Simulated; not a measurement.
# The cost of calculations on AlC4N2H4Br3

The system is a periodic cell of composition AlC4N2H4Br3. A relaxation of cell and atoms at the r²SCAN level (28 atoms, 6×6×4 k mesh) needed 9.3 min, on 8 threads of an Intel Xeon at 2.5 GHz (Skylake/Cascade Lake).

Starting cell: 28 atoms, space group C2/c, edges of 6.547, 6.547 and 11.764 Å, angles of 102°, 102° and 62.5°, 15.49 Å³ per atom. Relaxations of cell and atoms, run with an electronic-structure code. Settings: a 6×6×4 k mesh; no spin polarisation. Each one ran with 8 threads of an Intel Xeon at 2.5 GHz (Skylake/Cascade Lake).
- LDA (plane waves to 420 eV with PAW): 6.2 min; relaxed volume 14.13 Å³/atom, gap 2.22 eV
- PBE (plane waves to 420 eV with PAW): 15 min; relaxed volume 18.71 Å³/atom, gap 2.51 eV
- r²SCAN (plane waves to 500 eV with PAW): 9.3 min; relaxed volume 16.13 Å³/atom, gap 2.81 eV

No ratio to PBE is drawn for r²SCAN, since the runs differ in settings.

The r²SCAN run was launched with `dft run input.yaml --threads 8 --pin off --max-ram 22528MiB --backend cpu --events-out ev --progress --plain --runs-dir out`.

Each time is the wall time of a single run on a host shared with other jobs, which makes it rough. The program was a development build of December 2026, and later builds may differ in speed. Gaps are read on the k mesh, which can miss the band edges. The results hold for the settings shown, and need not be converged.
